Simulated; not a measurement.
# Timings for Si2OF4: HF and r²SCAN

Si2OF4 (SMILES F[Si](F)(F)F.[O+]#[Si-]) has 7 atoms, and is taken here as neutral and with spin multiplicity 1. A run at the r²SCAN-D4/def2-SVP level (106 basis functions) needed 1.0 s, on 2 threads of an Intel Xeon 6975P-C (Granite Rapids).

Neighbour distances: Si–F 1.57 Å, Si–O 1.51 Å. No bond of normal length joins SiF4 and SiO, which come within 2.90 Å. Single points, run with an electronic-structure code. Hardware for each run: 2 threads of an Intel Xeon 6975P-C (Granite Rapids).

| Method | Basis | Energy (hartree) | HOMO–LUMO gap (eV) | Wall time | Notes |
| --- | --- | --- | --- | --- | --- |
| r²SCAN-D4 | def2-SVP (106 functions) | −1053.00048 | 4.68 | 1.0 s | no search from other starts |
| HF | STO-3G (43 functions) | −1037.23168 | – | 0.14 s |  |

No ratio is drawn from the two times, since the runs differ in settings.

The r²SCAN-D4/def2-SVP run was launched with `dft run input.yaml --threads 2 --pin off --max-ram 4350MiB --events-out events.jsonl --progress --plain --runs-dir runs`.

Each time is the wall time of a single run on a shared host, where other jobs can slow it. The program was a development build of December 2026, and later builds may differ in speed. Unless noted, its times include a search for a lower state from other starts. The results hold for the settings shown, and need not be converged.
